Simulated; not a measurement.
# The cost of calculations on Cs2RbP

The system is a crystal of composition Cs2RbP. A relaxation of cell and atoms at the r²SCAN+rVV10 level (4 atoms, 6×6×6 k mesh) finished in 12 min, on 2 threads of an Intel Xeon 6975P-C (Granite Rapids).

Starting cell: 4 atoms, space group R3m, edges of 10.320 Å, angles of 29.6°, 59.38 Å³ per atom. Relaxation of cell and atoms, computed with an electronic-structure code. Settings: plane waves to 500 eV with PAW; a 6×6×6 k mesh; no spin polarisation. r²SCAN+rVV10 took 12 min on 2 threads of an Intel Xeon 6975P-C (Granite Rapids). Result: relaxed volume 38.16 Å³/atom, gap 1.18 eV.

Starting cell: 8 atoms, space group P1, edges of 10.251, 10.253 and 20.622 Å, angles of 29.7°, 30° and 29.7°, 59.14 Å³ per atom. Relaxation of cell and atoms, computed with an electronic-structure code. Settings: plane waves to 420 eV with PAW; a 4×4×2 k mesh; no spin polarisation. PBEsol took 6.0 min on 2 threads of an Intel Xeon 6975P-C (Granite Rapids). Result: relaxed volume 47.79 Å³/atom, no gap.

The r²SCAN+rVV10 run was launched with `dft run input.yaml --threads 2 --pin off --max-ram 2211MiB --backend cpu --events-out ev --progress --plain --runs-dir out`.

Each time is the wall time of a single run on a host shared with other jobs, which makes it rough. The times of the program are those of a development build of December 2026. Gaps are read on the k mesh, which can miss the band edges. Results belong to these settings; their convergence is not shown here.
